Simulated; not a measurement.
# The cost of calculations on CH3FO2S

CH3FO2S has 8 atoms, and is taken here as neutral and with spin multiplicity 1. A run at the CCSD(T)/def2-TZVPP level (208 basis functions) finished in 91 s, on 4 threads of an Arm Neoverse V1.

Neighbour distances: C–S 1.69 Å, C–O 1.26 to 1.31 Å, S–H 1.56 Å, O–H 0.97 to 1.14 Å. No bond of normal length joins CH3O2S and F, which come within 1.21 Å. The geometry comes from a search for a transition state. Single points, run with an electronic-structure code. Each run used 4 threads of an Arm Neoverse V1.

| Method | Basis | Energy (hartree) | Correlation energy (hartree) | HOMO–LUMO gap (eV) | Wall time | Notes |
| --- | --- | --- | --- | --- | --- | --- |
| BLYP-D4 | def2-TZVPP (208 functions) | −688.52284 | – | – | 1.6 s |  |
| PBE-D4 | def2-TZVPP (208 functions) | −688.10009 | – | – | 1.4 s |  |
| B97M-V | def2-TZVPP (208 functions) | −688.36005 | – | – | 6.0 s |  |
| r²SCAN-D4 | def2-TZVPP (208 functions) | −688.39524 | – | – | 3.0 s |  |
| HF | STO-3G (32 functions) | −677.96210 | – | – | 0.10 s |  |
| B3LYP-D4 | def2-TZVPP (208 functions) | −688.57545 | – | – | 1.9 s |  |
| PBE0-D4 | def2-TZVPP (208 functions) | −688.11833 | – | 7.04 | 2.1 s |  |
| ωB97M-V | def2-TZVPP (208 functions) | −688.44246 | – | – | 6.0 s |  |
| PBE-QIDH | def2-TZVPP (208 functions) | −687.98394 | – | – | 3.8 s | 9 frozen orbitals |
| MP2 | def2-QZVPP (388 functions) | −687.64049 | −1.18557 | – | 13 s | 9 frozen orbitals |
| RPA@PBE | def2-TZVPP (208 functions) | −688.03537 | −1.67630 | – | 3.7 s | 9 frozen orbitals |
| CCSD(T) | def2-TZVPP (208 functions) | −687.58487 | −1.15370 | – | 91 s | 9 frozen orbitals |

With matching settings and hardware, PBE-QIDH/def2-TZVPP took about 2.6 times as long as PBE-D4/def2-TZVPP, RPA@PBE/def2-TZVPP about 2.6 times and CCSD(T)/def2-TZVPP about 63 times. No ratio to PBE-D4/def2-TZVPP is drawn for MP2/def2-QZVPP, since the runs differ in settings.

The CCSD(T)/def2-TZVPP run was launched with `dft run in.yaml --threads 4 --pin off --events-out ev --progress --plain --max-ram 9574MiB`.

Times are wall-clock times, each measured once on a host shared with other jobs, which makes it rough. The program was a development build of December 2026, and later builds may differ in speed. Unless noted, its times include a search for a lower state from other starts. The results hold for the settings shown, and need not be converged.
